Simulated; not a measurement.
# How long does r²SCAN take for BaAg2SnSe4?

The system is a crystal of composition BaAg2SnSe4. A run at the r²SCAN level (8 atoms, 6×6×6 k mesh) took 2.9 min, on 2 threads of an Arm Neoverse N1. Every run below took under ten minutes.

Cell: 8 atoms, space group I222, edges of 6.708 Å, angles of 115.7°, 111.1° and 101.9°, 28.62 Å³ per atom. Single points with forces, stress and bands on a path, run with an electronic-structure code. Settings: a 6×6×6 k mesh; no spin polarisation. Hardware for each run: 2 threads of an Arm Neoverse N1.

| Method | Basis | Gap (eV) | Pressure (GPa) | Largest force (eV/Å) | Wall time |
| --- | --- | --- | --- | --- | --- |
| PBE | PAW, 420 eV | 0.18 | 1.2 | 0.244 | 83 s |
| r²SCAN | PAW, 500 eV | 0.52 | 0.0 | 0.004 | 2.9 min |

No ratio is drawn from the two times, since the runs differ in settings.

Starting cell: 8 atoms, space group I222, edges of 6.687 Å, angles of 115.2°, 111.2° and 102.2°, 28.40 Å³ per atom. Relaxation of cell and atoms, computed with an electronic-structure code. Further output: DOS, Bader charges, populations and fields on a grid. Settings: plane waves to 500 eV with PAW; a 5×5×5 k mesh; no spin polarisation; started from an earlier run. r²SCAN took 8.9 min on 2 threads of an Arm Neoverse V1. Result: relaxed volume 28.63 Å³/atom, gap 0.64 eV.

The r²SCAN (single point) run was launched with `dft run input.yaml --threads 2 --pin off --max-ram 3686MiB --backend cpu --events-out ev --progress --plain --runs-dir out`.

Each time is the wall time of a single run on a host shared with other jobs, which makes it rough. The program was a development build of December 2026, and later builds may differ in speed. Gaps are read on the k mesh, which can miss the band edges. The results hold for the settings shown, and need not be converged.
